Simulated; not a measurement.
# Timings for Ag2H2O2: PBE, PBE0 and more

Ag2H2O2 has 6 atoms, and is taken here as neutral and with spin multiplicity 3, which need not be its ground state. A run at the PBE0-D4/def2-TZVP level (154 basis functions) needed 6.0 s, on 4 threads of an Arm Neoverse V1.

Neighbour distances: Ag–Ag 2.80 Å, Ag–O 2.24 Å, O–H 0.98 Å. Single points, run with an electronic-structure code. Settings: def2-TZVP (154 functions); unrestricted; no search from other starts; core potential. Each run used 4 threads of an Arm Neoverse V1.

| Method | Energy (hartree) | Wall time | Notes |
| --- | --- | --- | --- |
| PBE-D4 | −445.51671 | 2.6 s | started from an earlier run |
| r²SCAN-D4 | −445.66422 | 6.5 s | started from an earlier run |
| PBE0-D4 | −445.44641 | 6.0 s |  |

No ratio to PBE-D4 is drawn for r²SCAN-D4 or PBE0-D4, because of different settings or a start from an earlier run.

The PBE0-D4 run was launched with `dft run in.yaml --threads 4 --pin off --events-out ev --progress --plain --max-ram 3916MiB`.

Each time is the wall time of a single run on a host shared with other jobs, which makes it rough. The program was a development build of December 2026, and later builds may differ in speed. Results belong to these settings; their convergence is not shown here.
